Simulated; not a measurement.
# The cost of calculations on SiH4O2

SiH4O2 (SMILES O.O=[SiH2]) has 7 atoms, and is taken here as neutral and with spin multiplicity 1. A run at the r²SCAN-D4/def2-SVP level (66 basis functions) finished in 3.6 s, on 1 thread of an AMD EPYC (Zen 3). Every run below took under ten seconds.

Neighbour distances: Si–O 1.51 Å, Si–H 1.46 Å, O–H 0.96 Å. No bond of normal length joins SiH2O and H2O, which come within 2.34 Å. Single points, computed with an electronic-structure code. Each one ran with 1 thread of an AMD EPYC (Zen 3).
- r²SCAN-D4 (def2-SVP, 66 functions; no search from other starts): 3.6 s; energy −442.02450 hartree
- HF (STO-3G, 23 functions): 0.59 s; energy −435.48669 hartree

No cost ratio is given, since the runs differ in settings.

The r²SCAN-D4/def2-SVP run was launched with `dft run input.yaml --threads 1 --pin off --max-ram 2610MiB --events-out events.jsonl --progress --plain --runs-dir runs`.

Times are wall-clock times, each measured once on a host shared with other jobs, which makes it rough. The times of the program are those of a development build of December 2026. Unless noted, its times include a search for a lower state from other starts. The results hold for the settings shown, and need not be converged.
